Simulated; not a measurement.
# Li3VS4 at 2 levels of theory: results, times and hardware

The system is a crystal of composition Li3VS4. A run at the r²SCAN level (16 atoms, 4×4×5 k mesh) finished in 2.6 min, on 1 thread of an Intel Xeon Platinum 8375C (Ice Lake).

Cell: 16 atoms, space group Pmn2_1, edges of 7.939, 6.814 and 6.235 Å, angles of 90°, 21.08 Å³ per atom. Single points with forces, stress, populations and field gradients, computed with an electronic-structure code. Settings: a 4×4×5 k mesh; no spin polarisation. Hardware for each run: 1 thread of an Intel Xeon Platinum 8375C (Ice Lake).
- PBE (plane waves to 420 eV with PAW; also fields on a grid): 79 s; gap 1.63 eV, pressure −0.3 GPa, largest force 0.154 eV/Å
- r²SCAN (plane waves to 500 eV with PAW): 2.6 min; gap 1.85 eV, pressure −1.2 GPa, largest force 0.337 eV/Å

No cost ratio is given, since the runs differ in settings.

The r²SCAN run was launched with `dft run input.yaml --threads 1 --pin off --max-ram 2560MiB --backend cpu --events-out ev --progress --plain --runs-dir out`.

Each time is the wall time of a single run on a shared host, where other jobs can slow it. The times of the program are those of a development build of December 2026. Gaps are read on the k mesh, which can miss the band edges. Results belong to these settings; their convergence is not shown here.
